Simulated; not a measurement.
GeSiH4O at 4 levels of theory: results, times and hardware

GeSiH4O has 7 atoms, and is taken here with a charge of −1 and with spin multiplicity 2. A run at the MP2/def2-TZVP level (140 basis functions) took 4.8 s, on 1 thread of an Arm Neoverse V2. Every run below took under ten seconds.

Neighbour distances: Ge–O 1.97 Å, Si–O 1.61 Å, Ge–H 1.64 Å, Si–H 1.51 Å. Single points, computed with an electronic-structure code. Settings: def2-TZVP (140 functions); unrestricted. Hardware for each run: 1 thread of an Arm Neoverse V2.

Method  Energy (hartree)  Correlation energy (hartree)  Wall time  Notes
PBE     −2443.67020       –                             6.0 s
HF      −2441.58524       –                             4.2 s
B3LYP   −2444.30031       –                             7.5 s
MP2     −2442.17867       −0.59340                      4.8 s      15 frozen orbitals

No ratio to PBE is drawn for B3LYP or MP2, because of searches for a lower state.

The MP2 run was launched with:
    dft run run.yaml --threads 1 --pin off --max-ram 3480MiB --events-out events.jsonl --progress --plain --runs-dir runs

Each time is the wall time of a single run on a host shared with other jobs, which makes it rough. The program was a development build of December 2026, and later builds may differ in speed. Unless noted, its times include a search for a lower state from other starts. The results hold for the settings shown, and need not be converged.
